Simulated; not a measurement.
# What PBE and PBE0 cost for C6H8CuNO

C6H8CuNO has 17 atoms, and is taken here as neutral and with spin multiplicity 3, which need not be its ground state. A run at the PBE0-D4/def2-TZVP level (341 basis functions) took 53 s, on 4 threads of an Arm Neoverse V2. Every run below took under a minute.

Neighbour distances include: Cu–O 1.77 Å, Cu–N 1.85 Å, C–O 1.38 Å, C–N 1.36 Å. Single points, computed with an electronic-structure code. Settings: def2-TZVP (341 functions); unrestricted; no search from other starts. Each one ran with 4 threads of an Arm Neoverse V2.
- PBE-D4 (started from an earlier run): 25 s; energy −2003.34345 hartree
- r²SCAN-D4 (started from an earlier run): 58 s; energy −2003.80541 hartree
- PBE0-D4: 53 s; energy −2003.34386 hartree

No ratio to PBE-D4 is drawn for r²SCAN-D4 or PBE0-D4, because of different settings or a start from an earlier run.

The PBE0-D4 run was launched with `dft run in.yaml --threads 4 --pin off --events-out ev --progress --plain --max-ram 4787MiB`.

Each time is the wall time of a single run on a shared host, where other jobs can slow it. The times of the program are those of a development build of December 2026. The results hold for the settings shown, and need not be converged.
